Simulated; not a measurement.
# The cost of calculations on Rh5Bi

The system is a crystal of composition Rh5Bi. A relaxation of cell and atoms at the r²SCAN level (6 atoms, 6×6×6 k mesh) took 1.9 min, on 1 thread of an Arm Neoverse V1. Every run below took under five minutes.

Starting cell: 6 atoms, space group P6/mmm, edges of 5.016, 5.016 and 4.153 Å, angles of 90°, 90° and 120°, 15.08 Å³ per atom. Relaxation of cell and atoms, computed with an electronic-structure code. Settings: plane waves to 500 eV with PAW; a 6×6×6 k mesh; no spin polarisation. r²SCAN took 1.9 min on 1 thread of an Arm Neoverse V1. Result: relaxed volume 16.68 Å³/atom, no gap.

Starting cell: 6 atoms, space group P6/mmm, edges of 4.986, 4.986 and 4.130 Å, angles of 90°, 90° and 120°, 14.82 Å³ per atom. Relaxation of cell and atoms, computed with an electronic-structure code. Settings: plane waves to 420 eV with PAW; a 6×6×6 k mesh; no spin polarisation. PBEsol took 36 s on 1 thread of an Arm Neoverse V2. Result: relaxed volume 16.42 Å³/atom, no gap.

The r²SCAN run was launched with `dft run input.yaml --threads 1 --pin off --max-ram 2560MiB --backend cpu --events-out ev --progress --plain --runs-dir out`.

Each time is the wall time of a single run on a shared host, where other jobs can slow it. The times of the program are those of a development build of December 2026. Results belong to these settings; their convergence is not shown here.
